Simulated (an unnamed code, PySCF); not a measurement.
# How long does PBE0 take for C4H6N2O2Si?

C4H6N2O2Si (SMILES C=Cc1nc(O[SiH3])no1) has 15 atoms, and is taken here as neutral and with spin multiplicity 1. An NMR calculation at the PBE0/pcSseg-1 level (190 basis functions) took 57 s in PySCF, on 1 thread of an Arm Neoverse N1.

Neighbour distances include: Si–O 1.65 Å, N–O 1.36 Å, C–O 1.30 to 1.34 Å, C–N 1.31 to 1.36 Å. Single points, run with the unnamed code. Each run used 4 threads of an Arm Neoverse V2.
- r²SCAN-D4 (def2-SVP, 160 functions; no search from other starts): energy −704.79378 hartree
- HF (STO-3G, 55 functions): energy −693.84614 hartree

Neighbour distances include: Si–O 1.65 Å, N–O 1.36 Å, C–O 1.30 to 1.34 Å, C–N 1.31 to 1.36 Å. NMR calculation with field gradients, run with PySCF 2.14.0 (with in-house routines). Settings: pcSseg-1 (190 functions); density fitting. PBE0 took 57 s on 1 thread of an Arm Neoverse N1. Result: mean C shielding 30.6 ppm, mean H shielding 25.77 ppm, HOMO–LUMO gap 5.54 eV.

The r²SCAN-D4/def2-SVP run was launched with `dft run input.yaml --threads 4 --pin off --max-ram 7830MiB --events-out events.jsonl --progress --plain --runs-dir runs`.

Times are wall-clock times, each measured once on a shared host, where other jobs can slow it. The unnamed code was a development build of December 2026. The results hold for the settings shown, and need not be converged.
